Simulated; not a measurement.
# The cost of calculations on NiO2

The system is a crystal of composition NiO2. A relaxation of cell and atoms at the r²SCAN level (12 atoms, 6×6×6 k mesh) needed 70 s, on 2 threads of an Intel Xeon at 2.7 GHz.

Starting cell: 12 atoms, space group Fd-3m, edges of 5.616 Å, angles of 60°, 10.44 Å³ per atom. Relaxations of cell and atoms, computed with an electronic-structure code. Settings: a 6×6×6 k mesh; no spin polarisation.

| Method | Basis | Relaxed volume (Å³/atom) | Gap (eV) | Wall time | Hardware | Notes |
| --- | --- | --- | --- | --- | --- | --- |
| PBE | PAW, 420 eV | 10.58 | 1.18 | 33 s | 1 thread, Intel Xeon 6975P-C (Granite Rapids) |  |
| PBEsol | PAW, 420 eV | 10.12 | 1.16 | 40 s | 2 threads, Arm Neoverse V2 | also fields on a grid |
| r²SCAN | PAW, 500 eV | 10.02 | 1.63 | 70 s | 2 threads, Intel Xeon at 2.7 GHz |  |

No ratio to PBE is drawn for r²SCAN, since the runs differ in hardware and settings.

The r²SCAN run was launched with `dft run input.yaml --threads 2 --pin off --max-ram 5120MiB --backend cpu --events-out ev --progress --plain --runs-dir out`.

Each time is the wall time of a single run on a shared host, where other jobs can slow it. The times of the program are those of a development build of December 2026. Gaps are read on the k mesh, which can miss the band edges. Results belong to these settings; their convergence is not shown here.
